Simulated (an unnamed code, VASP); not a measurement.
# The cost of calculations on Ga2AlAs3

The system is a crystal of composition Ga2AlAs3. A run at the HSE06 level (6 atoms, 6×6×2 k mesh) needed 68 s in the unnamed code, on 4 threads of an Intel Xeon Platinum 8581C (Emerald Rapids).

Cell: 6 atoms, space group P3m1, edges of 4.012, 4.012 and 9.811 Å, angles of 90°, 90° and 120°, 22.80 Å³ per atom. Single points with forces and stress, computed with the unnamed code. Settings: no spin polarisation.

| Method | Basis | k mesh | Gap (eV) | Pressure (GPa) | Largest force (eV/Å) | Wall time | Hardware | Notes |
| --- | --- | --- | --- | --- | --- | --- | --- | --- |
| PBE | PAW, 420 eV | 12×12×4 | 0.78 | 2.5 | 0.048 | 7.3 s | 4 threads, Intel Xeon Platinum 8581C (Emerald Rapids) | also bands on a path |
| r²SCAN | PAW, 500 eV | 6×6×2 | 1.26 | 0.0 | 0.000 | 11 s | 2 threads, Arm Neoverse V1 |  |
| HSE06 | PAW, 420 eV | 6×6×2 | 1.65 | 0.5 | 0.022 | 68 s | 4 threads, Intel Xeon Platinum 8581C (Emerald Rapids) | also bands on a path |
| PBE0 | PAW, 420 eV | 6×6×2 | 2.24 | 0.3 | 0.021 | 68 s | 4 threads, Intel Xeon Platinum 8581C (Emerald Rapids) | also bands on a path and fields on a grid |

No ratio to PBE is drawn for r²SCAN, HSE06 or PBE0, since the runs differ in hardware or settings.

Starting cell: 6 atoms, space group P3m1, edges of 4.059, 4.059 and 9.941 Å, angles of 90°, 90° and 120°, 23.64 Å³ per atom. Relaxation of cell and atoms, computed with VASP 6.6.1. Settings: plane waves to 550 eV with PAW (Al, As, Ga_d); a 6×6×2 k mesh; no spin polarisation. r²SCAN result: relaxed volume 22.80 Å³/atom, gap 1.24 eV.

r²SCAN includes a first relaxation with PBE.

The HSE06 run was launched with `dft run input.yaml --threads 4 --pin off --max-ram 6451MiB --backend cpu --events-out ev --progress --plain --runs-dir out`.

Each time is the wall time of a single run on a host shared with other jobs, which makes it rough. The times of the unnamed code are those of a development build of December 2026. Gaps are read on the k mesh, which can miss the band edges. The results hold for the settings shown, and need not be converged.
